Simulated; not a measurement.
# Timings for BPH6O3: r²SCAN, CCSD(T) and more

BPH6O3 (SMILES [BH3-][P+](O)(O)O) has 11 atoms, and is taken here as neutral and with spin multiplicity 1. A run at the CCSD(T)/def2-SVP level (104 basis functions) finished in 8.1 s, on 2 threads of an Arm Neoverse V2. Every run below took under ten seconds.

Neighbour distances: P–O 1.60 to 1.62 Å, B–P 1.86 Å, O–H 0.97 Å, B–H 1.22 to 1.23 Å. Single points, computed with an electronic-structure code. Each one ran with 2 threads of an Arm Neoverse V2.
- MP2 (def2-TZVPP, 250 functions; 9 frozen orbitals): 4.8 s; energy −594.71991 hartree, correlation energy −1.00873 hartree
- CCSD(T) (def2-SVP, 104 functions; 9 frozen orbitals): 8.1 s; energy −594.09674 hartree, correlation energy −0.84840 hartree

No cost ratio is given, since the runs differ in settings.

Another geometry was used too. Neighbour distances: P–O 1.59 to 1.62 Å, B–P 1.91 Å, O–H 0.96 Å, B–H 1.18 to 1.20 Å. Single point, run with an electronic-structure code. Settings: def2-SVP (104 functions); no search from other starts. r²SCAN-D4 took 1.4 s on 2 threads of an Arm Neoverse V2. Result: energy −595.08284 hartree, HOMO–LUMO gap 7.94 eV.

The CCSD(T)/def2-SVP run was launched with `dft run input.yaml --threads 2 --pin off --max-ram 5220MiB --events-out events.jsonl --progress --plain --runs-dir runs`.

Each time is the wall time of a single run on a shared host, where other jobs can slow it. The program was a development build of December 2026, and later builds may differ in speed. Unless noted, its times include a search for a lower state from other starts. The results hold for the settings shown, and need not be converged.
